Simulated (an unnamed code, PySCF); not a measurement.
# C2HO2 at 10 levels of theory: results, times and hardware

C2HO2 (SMILES O=C=C[O-]) has 5 atoms, and is taken here with a charge of −1 and with spin multiplicity 1.

Neighbour distances: C–O 1.21 to 1.27 Å, C–C 1.40 Å, C–H 1.13 Å. Single points, run with PySCF 2.14.0 (with in-house routines). Settings: density fitting. Each one ran with 1 thread of an Arm Neoverse V1.

| Method | Basis | Energy (hartree) | HOMO–LUMO gap (eV) | Wall time |
| --- | --- | --- | --- | --- |
| OPBE | ma-def2-TZVP (146 functions) | −227.21169 | 1.26 | 6.6 s |
| PBE-D3(BJ) | ma-def2-TZVP (146 functions) | −227.08437 | 1.40 | 6.3 s |
| r²SCAN-D3(BJ) | ma-def2-TZVP (146 functions) | −227.20369 | 1.90 | 9.8 s |
| HF | ma-def2-TZVP (146 functions) | −226.06283 | 6.75 | 0.95 s |
| B3LYP-D3(BJ) | ma-def2-TZVP (146 functions) | −227.32913 | 2.70 | 2.5 s |
| HSE06 | ma-def2-TZVP (146 functions) | −227.08625 | 2.37 | 6.7 s |
| PBE0-D3(BJ) | ma-def2-TZVP (146 functions) | −227.06672 | 3.02 | 2.4 s |
| PBE0-D3(BJ) | aug-cc-pVTZ (207 functions) | −227.05950 | 2.50 | 4.5 s |

With matching settings and hardware, HSE06/ma-def2-TZVP took about 1.1 times as long as PBE-D3(BJ)/ma-def2-TZVP. No ratio to PBE-D3(BJ)/ma-def2-TZVP is drawn for the other higher levels, because of different settings or a very short run. The highest filled level lies above zero in at least one run, where the extra charge is then held only by the finite basis.

Another geometry was used too. Neighbour distances: C–O 1.23 to 1.29 Å, C–C 1.42 Å, C–H 1.14 Å. Single points, computed with the unnamed code. Hardware for each run: 1 thread of an AMD EPYC (Zen 3).

| Method | Basis | Energy (hartree) | Correlation energy (hartree) | HOMO–LUMO gap (eV) | Notes |
| --- | --- | --- | --- | --- | --- |
| PBE0 | def2-TZVPD (163 functions) | −227.06255 | – | 3.54 | also forces |
| MP2 | def2-TZVPPD (171 functions) | −226.85098 | −0.79220 | – | 4 frozen orbitals |
| CCSD(T) | def2-SVPD (94 functions) | −226.50439 | −0.70280 | – | 4 frozen orbitals |

No ratio to PBE0/def2-TZVPD is drawn for MP2/def2-TZVPPD or CCSD(T)/def2-SVPD, since the runs differ in settings. The highest filled level lies above zero in at least one run, where the extra charge is then held only by the finite basis. A busy host probably lengthened the run of MP2/def2-TZVPPD.

The CCSD(T)/def2-SVPD run was launched with `dft run input.yaml --threads 1 --pin off --max-ram 2610MiB --events-out events.jsonl --progress --plain --runs-dir runs`.

Times are wall-clock times, each measured once on a shared host, where other jobs can slow it. Results belong to these settings; their convergence is not shown here.
